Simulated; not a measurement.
# How long does r²SCAN take for Sn2SiH2Cl?

Sn2SiH2Cl has 6 atoms, and is taken here with a charge of −1 and with spin multiplicity 1. A run at the r²SCAN-D4/def2-SVPD level (131 basis functions) took 2.5 s, on 2 threads of an Intel Xeon 6975P-C (Granite Rapids). Every run below took under ten seconds.

Neighbour distances: Sn–Cl 2.50 Å, Sn–Si 2.39 to 2.55 Å, Si–H 1.48 Å. No bond of normal length joins Sn2SiHCl and H, which come within 2.23 Å. Single points, computed with an electronic-structure code. Each run used 2 threads of an Intel Xeon 6975P-C (Granite Rapids).
- r²SCAN-D4 (def2-SVPD, 131 functions; no search from other starts; core potential): 2.5 s; energy −1179.48136 hartree, HOMO–LUMO gap 2.17 eV
- HF (STO-3G, 74 functions): 1.4 s; energy −12667.77856 hartree

No cost ratio is given, since the runs differ in settings.

The r²SCAN-D4/def2-SVPD run was launched with `dft run input.yaml --threads 2 --pin off --max-ram 4350MiB --events-out events.jsonl --progress --plain --runs-dir runs`.

Each time is the wall time of a single run on a host shared with other jobs, which makes it rough. The times of the program are those of a development build of December 2026. Unless noted, its times include a search for a lower state from other starts. The results hold for the settings shown, and need not be converged.
